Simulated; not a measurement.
# Timings for C12H24Br3MnO3: PBE, MP2 and more

C12H24Br3MnO3 has 43 atoms, and is taken here as neutral and with spin multiplicity 1. A run at the MP2/def2-SVP level (457 basis functions) needed 17 s, on one NVIDIA H100 GPU and 2 threads of an AMD EPYC 7R13 (Zen 3), building on an earlier run. Every run below took under a minute.

Neighbour distances include: Mn–Br 2.38 to 2.40 Å, Mn–O 2.09 to 2.12 Å, C–O 1.45 to 1.47 Å, C–C 1.52 to 1.53 Å. Single points, computed with an electronic-structure code. Settings: no search from other starts. Hardware for each run: one NVIDIA H100 GPU and 2 threads of an AMD EPYC 7R13 (Zen 3).

| Method | Basis | Energy (hartree) | Correlation energy (hartree) | HOMO–LUMO gap (eV) | Wall time | Notes |
| --- | --- | --- | --- | --- | --- | --- |
| LDA | def2-TZVP (798 functions) | −9552.21725 | – | – | 6.0 s | density fitting; started from an earlier run |
| PBE-D4 | def2-TZVP (798 functions) | −9568.99130 | – | – | 5.5 s | density fitting; started from an earlier run |
| r²SCAN-D4 | def2-TZVP (798 functions) | −9570.77298 | – | 0.15 | 7.5 s | density fitting; started from an earlier run |
| HF | def2-TZVP (798 functions) | −9560.23739 | – | 11.38 | 5.5 s | density fitting; started from an earlier run |
| B3LYP-D4 | 6-31G (291 functions) | −9569.71056 | – | 2.73 | 7.5 s |  |
| PBE0-D4 | def2-TZVP (798 functions) | −9569.31443 | – | 3.08 | 6.5 s | density fitting; started from an earlier run |
| MP2 | def2-SVP (457 functions) | −9561.68475 | −3.29842 | – | 17 s | 47 frozen orbitals; started from an earlier run |

No ratio to PBE-D4/def2-TZVP is drawn for the higher levels, because of different settings or a start from an earlier run.

The MP2/def2-SVP run was launched with `dft run in.yaml --threads 2 --pin off --events-out ev --progress --plain --max-ram 22528MiB --backend cuda --devices 0, --max-vram 18GiB`.

Each time is the wall time of a single run on a host shared with other jobs, which makes it rough. Other jobs may have used the GPU too. The program was a development build of December 2026, and later builds may differ in speed. Results belong to these settings; their convergence is not shown here.
